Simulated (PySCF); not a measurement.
# The cost of calculations on C4H8B2OSi

C4H8B2OSi (SMILES [SiH3]OB1C=CBC=C1) has 16 atoms, and is taken here as neutral and with spin multiplicity 1. An NMR calculation at the PBE0/pcSseg-1 level (183 basis functions) took 38 s in PySCF, on 1 thread of an Arm Neoverse N1. Every run below took under a minute.

Neighbour distances include: Si–O 1.67 Å, B–O 1.36 Å, C–C 1.35 Å, B–C 1.56 to 1.58 Å. NMR calculations, computed with PySCF 2.14.0 (with in-house routines). Settings: pcSseg-1 (183 functions); density fitting. Each one ran with 1 thread of an Arm Neoverse N1.

| Method | Mean C shielding (ppm) | Mean H shielding (ppm) | HOMO–LUMO gap (eV) | Wall time | Notes |
| --- | --- | --- | --- | --- | --- |
| PBE0 | 20.9 | 24.78 | 4.56 | 38 s | continuum solvent, dichloromethane |
| mPW1PW91 | 20.6 | 24.94 | 4.55 | 36 s |  |

No cost ratio is given, since the runs differ in settings.

Each time is the wall time of a single run on a host shared with other jobs, which makes it rough. The results hold for the settings shown, and need not be converged.
